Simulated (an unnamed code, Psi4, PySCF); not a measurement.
# What CCSD(T) cost for AlH2S2F

AlH2S2F (SMILES [F][Al]([SH])[SH]) has 6 atoms, and is taken here as neutral and with spin multiplicity 1. A run at the CCSD(T)/def2-TZVPP level (185 basis functions) finished in 26 s in the unnamed code, on 4 threads of an Arm Neoverse V1.

Neighbour distances: Al–S 2.16 Å, Al–F 1.65 Å, S–H 1.35 Å. Single points, run with the unnamed code. Hardware for each run: 4 threads of an Arm Neoverse V1.

| Method | Basis | Energy (hartree) | Correlation energy (hartree) | HOMO–LUMO gap (eV) | Dipole (D) | Wall time | Notes |
| --- | --- | --- | --- | --- | --- | --- | --- |
| BLYP-D4 | def2-TZVPP (185 functions) | −1140.11510 | – | 4.91 | – | 1.2 s |  |
| revPBE-D4 | def2-TZVPP (185 functions) | −1139.88928 | – | 5.11 | – | 1.2 s |  |
| B97M-V | def2-TZVPP (185 functions) | −1139.81724 | – | 5.64 | – | 5.5 s |  |
| r²SCAN-D4 | def2-TZVPP (185 functions) | −1139.99548 | – | 5.73 | 0.45 | 3.1 s | also forces |
| HSE06-D4 | def2-TZVPP (185 functions) | −1139.60450 | – | 6.31 | – | 2.0 s |  |
| LC-ωPBE | def2-TZVPP (185 functions) | −1139.74610 | – | 11.94 | – | 1.6 s |  |
| PBE0-D4 | def2-TZVPP (185 functions) | −1139.62949 | – | 7.08 | – | 1.9 s |  |
| B2PLYP | def2-TZVPP (185 functions) | −1139.69379 | – | – | – | 2.8 s | 16 frozen orbitals |
| MP2 | def2-QZVPP (327 functions) | −1138.61652 | −0.73831 | – | – | 8.0 s | 16 frozen orbitals |
| RPA@PBE | def2-TZVPP (185 functions) | −1138.89140 | −1.09923 | – | – | 2.6 s | 16 frozen orbitals |
| CCSD(T) | def2-TZVPP (185 functions) | −1138.58529 | −0.74151 | – | – | 26 s | 16 frozen orbitals |

On like hardware and at like settings, B2PLYP/def2-TZVPP took about 2.3 times as long as BLYP-D4/def2-TZVPP, RPA@PBE/def2-TZVPP about 2.2 times and CCSD(T)/def2-TZVPP about 22 times. No ratio to BLYP-D4/def2-TZVPP is drawn for r²SCAN-D4/def2-TZVPP or MP2/def2-QZVPP, since the runs differ in settings.

Another geometry was used too. Neighbour distances: Al–S 2.16 to 2.17 Å, Al–F 1.64 Å, S–H 1.35 Å. Single points, run with PySCF 2.14.0. Settings: def2-TZVPP (185 functions). Each run used 1 thread of an AMD EPYC 9R45 (Zen 5).

| Method | Energy (hartree) | Correlation energy (hartree) | HOMO–LUMO gap (eV) | Dipole (D) | Notes |
| --- | --- | --- | --- | --- | --- |
| PBE-D4 | −1139.54183 | – | 5.07 | 1.12 |  |
| r²SCAN-D4 | −1139.99553 | – | 5.80 | 1.11 |  |
| M06-2X | −1140.02560 | – | 8.86 | 1.16 |  |
| B2PLYP | −1139.69382 | – | – | – | 16 frozen orbitals |
| MP2 | −1138.51924 | −0.67536 | – | – | 16 frozen orbitals |

No ratio to PBE-D4 is drawn for the higher levels, since the runs differ in settings.

Neighbour distances: Al–S 2.16 Å, Al–F 1.65 Å, S–H 1.35 Å. Single points, computed with Psi4 1.11. Settings: density fitting. Each run used 2 threads of an Intel Xeon at 2.5 GHz (Skylake/Cascade Lake).

| Method | Basis | Energy (hartree) | Correlation energy (hartree) | HOMO–LUMO gap (eV) | Dipole (D) | Notes |
| --- | --- | --- | --- | --- | --- | --- |
| PBE-D4 | def2-TZVPP (185 functions) | −1139.54185 | – | 5.02 | 0.36 |  |
| B3LYP-D4 | def2-TZVPP (185 functions) | −1140.17958 | – | 6.53 | 0.35 |  |
| MP2 | def2-QZVPP (327 functions) | −1138.61611 | −0.73803 | – | – | 16 frozen orbitals; density fitting for correlation |
| CCSD(T) | def2-TZVPP (185 functions) | −1138.58607 | −0.74239 | – | – | 16 frozen orbitals; density fitting for correlation |

No ratio to PBE-D4/def2-TZVPP is drawn for B3LYP-D4/def2-TZVPP, MP2/def2-QZVPP or CCSD(T)/def2-TZVPP, since the runs differ in settings.

The CCSD(T)/def2-TZVPP (unnamed code) run was launched with `dft run in.yaml --threads 4 --pin off --events-out ev --progress --plain --max-ram 10444MiB`.

Times are wall-clock times, each measured once on a host shared with other jobs, which makes it rough. The unnamed code was a development build of December 2026, and later builds may differ in speed. Unless noted, its times include a search for a lower state from other starts. Results belong to these settings; their convergence is not shown here.
